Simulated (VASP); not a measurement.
NpP: results and run times by method

The system is a crystal of composition NpP. A run at the r²SCAN level (2 atoms, 10×10×10 k mesh) finished in 10 min in VASP, with 1 MPI rank on an Intel Xeon Platinum 8375C (Ice Lake).

Cell: 2 atoms, space group Fm-3m, edges of 4.083 Å, angles of 60°, 24.07 Å³ per atom. Single point with populations, computed with VASP 6.6.1. Settings: plane waves to 800 eV with PAW (Np, P); a 10×10×10 k mesh; spin-polarised. r²SCAN took 10 min with 1 MPI rank on an Intel Xeon Platinum 8375C (Ice Lake). Result: no gap, pressure −3.9 GPa, net moment 3.83 μB.

The time of r²SCAN includes a first step with PBE, which took 3.1 min.

Another cell: 2 atoms, space group Fm-3m, edges of 4.081 Å, angles of 60°, 24.03 Å³ per atom. Single point with populations, computed with VASP 6.6.1. Settings: plane waves to 500 eV with PAW (Np, P); a 6×6×6 k mesh; spin-polarised. PBE took 59 s with 1 MPI rank on an AMD EPYC 7R13 (Zen 3). Result: no gap, pressure −6.0 GPa, net moment 3.91 μB.

A busy host probably lengthened the run of PBE.

Each step of the r²SCAN run was launched with:
    mpirun -np 1 vasp_std > vasp.out

Times are wall-clock times, each measured once on a host shared with other jobs, which makes it rough. Some runs may not have reached the lowest state. The results hold for the settings shown, and need not be converged.
